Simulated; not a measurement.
# Timings for C3H2Cl: PBE, CCSD(T) and more

C3H2Cl has 6 atoms, and is taken here with a charge of +1 and with spin multiplicity 1. A run at the CCSD(T)/def2-TZVPP level (163 basis functions) needed 28 s, on 2 threads of an Arm Neoverse V2.

Neighbour distances: C–Cl 1.98 Å, C–C 1.27 to 1.31 Å, Cl–H 1.30 Å, C–H 1.08 Å. Single points, run with an electronic-structure code. Settings: def2-TZVPP (163 functions). Each run used 2 threads of an Arm Neoverse V2.
- PBE-D4: 1.7 s; energy −574.88872 hartree
- r²SCAN-D4: 3.3 s; energy −575.11473 hartree
- B3LYP-D4: 2.2 s; energy −575.24117 hartree
- PBE0-D4: 2.2 s; energy −574.91735 hartree, HOMO–LUMO gap 4.33 eV
- ωB97M-V: 7.0 s; energy −575.14656 hartree
- CCSD(T) (8 frozen orbitals): 28 s; energy −574.47066 hartree, correlation energy −0.68782 hartree

With matching settings and hardware, r²SCAN-D4 took about 1.9 times as long as PBE-D4, ωB97M-V about 4.1 times and CCSD(T) about 16 times.

The CCSD(T) run was launched with `dft run in.yaml --threads 2 --pin off --events-out ev --progress --plain --max-ram 4352MiB`.

Times are wall-clock times, each measured once on a host shared with other jobs, which makes it rough. The program was a development build of December 2026, and later builds may differ in speed. Unless noted, its times include a search for a lower state from other starts. Results belong to these settings; their convergence is not shown here.
